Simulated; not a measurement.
# Be7Te: results and run times by method

The system is a crystal of composition Be7Te. A run at the r²SCAN level (8 atoms, 12×12×4 k mesh) finished in 32 s, on 1 thread of an Intel Xeon at 2.7 GHz.

Cell: 8 atoms, space group P3, edges of 3.843, 3.843 and 7.222 Å, angles of 90°, 90° and 120°, 11.54 Å³ per atom. Single points with forces and stress, run with an electronic-structure code. Settings: a 12×12×4 k mesh; no spin polarisation. Each one ran with 1 thread of an Intel Xeon at 2.7 GHz.

| Method | Basis | Gap (eV) | Pressure (GPa) | Largest force (eV/Å) | Wall time | Notes |
| --- | --- | --- | --- | --- | --- | --- |
| PBE | PAW, 420 eV | none | 0.0 | 0.003 | 7.5 min | also bands on a path, DOS, Bader charges, populations and fields on a grid |
| r²SCAN | PAW, 500 eV | none | 0.3 | 0.098 | 32 s |  |

No ratio is drawn from the two times, since the runs differ in settings.

The r²SCAN run was launched with `dft run input.yaml --threads 1 --pin off --max-ram 2560MiB --backend cpu --events-out ev --progress --plain --runs-dir out`.

Times are wall-clock times, each measured once on a host shared with other jobs, which makes it rough. The program was a development build of December 2026, and later builds may differ in speed. Results belong to these settings; their convergence is not shown here.
